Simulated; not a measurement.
# The cost of calculations on Ti3WC4

The system is a crystal of composition Ti3WC4. A run at the r²SCAN level (8 atoms, 12×12×12 k mesh) took 1.8 min, on 2 threads of an Arm Neoverse V2. Every run below took under five minutes.

Cell: 8 atoms, space group R-3m, edges of 10.213 Å, angles of 17.3°, 10.26 Å³ per atom. Single points with forces and stress, computed with an electronic-structure code. Settings: no spin polarisation.

| Method | Basis | k mesh | Gap (eV) | Pressure (GPa) | Largest force (eV/Å) | Wall time | Hardware | Notes |
| --- | --- | --- | --- | --- | --- | --- | --- | --- |
| PBE | PAW, 500 eV | 12×12×12 | none | −1.0 | 0.090 | 66 s | 2 threads, Arm Neoverse V2 | also Bader charges and fields on a grid |
| PBEsol | PAW, 420 eV | 6×6×6 | none | −8.3 | 0.217 | 5.1 s | 1 thread, Arm Neoverse V2 |  |
| r²SCAN | PAW, 500 eV | 12×12×12 | none | −2.7 | 0.161 | 1.8 min | 2 threads, Arm Neoverse V2 | also Bader charges and fields on a grid |

No ratio to PBE is drawn for r²SCAN, since the runs differ in settings.

The r²SCAN run was launched with `dft run input.yaml --threads 2 --pin off --max-ram 5120MiB --backend cpu --events-out ev --progress --plain --runs-dir out`.

Times are wall-clock times, each measured once on a host shared with other jobs, which makes it rough. The program was a development build of December 2026, and later builds may differ in speed. The results hold for the settings shown, and need not be converged.
